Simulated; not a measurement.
# The cost of calculations on Zr3H2O7

Zr3H2O7 has 12 atoms, and is taken here as neutral and with spin multiplicity 1. A run at the MP2/def2-TZVP level (349 basis functions) finished in 19 s, on 4 threads of an Arm Neoverse V1, building on an earlier run.

Neighbour distances: Zr–Zr 3.09 to 3.15 Å, Zr–O 1.75 to 2.32 Å, O–O 1.47 Å, Zr–H 1.88 to 1.89 Å. Single points, computed with an electronic-structure code. Settings: def2-TZVP (349 functions); no search from other starts; core potential; started from an earlier run. Each one ran with 4 threads of an Arm Neoverse V1.
- PBE-D4 (also forces): 10 s; energy −669.05614 hartree, HOMO–LUMO gap 3.19 eV, dipole 3.44 D
- B97M-V: 32 s; energy −669.40942 hartree, HOMO–LUMO gap 3.68 eV
- r²SCAN-D4: 18 s; energy −669.36406 hartree, HOMO–LUMO gap 3.70 eV
- PBE0-D4: 15 s; energy −668.92249 hartree, HOMO–LUMO gap 5.46 eV
- B2PLYP (7 frozen orbitals): 27 s; energy −668.91328 hartree
- MP2 (7 frozen orbitals): 19 s; energy −667.94772 hartree, correlation energy −2.63021 hartree

No ratio to PBE-D4 is drawn for the higher levels, since the runs differ in settings.

The MP2 run was launched with `dft run in.yaml --threads 4 --pin off --events-out ev --progress --plain --max-ram 4787MiB`.

Each time is the wall time of a single run on a host shared with other jobs, which makes it rough. The times of the program are those of a development build of December 2026. Results belong to these settings; their convergence is not shown here.
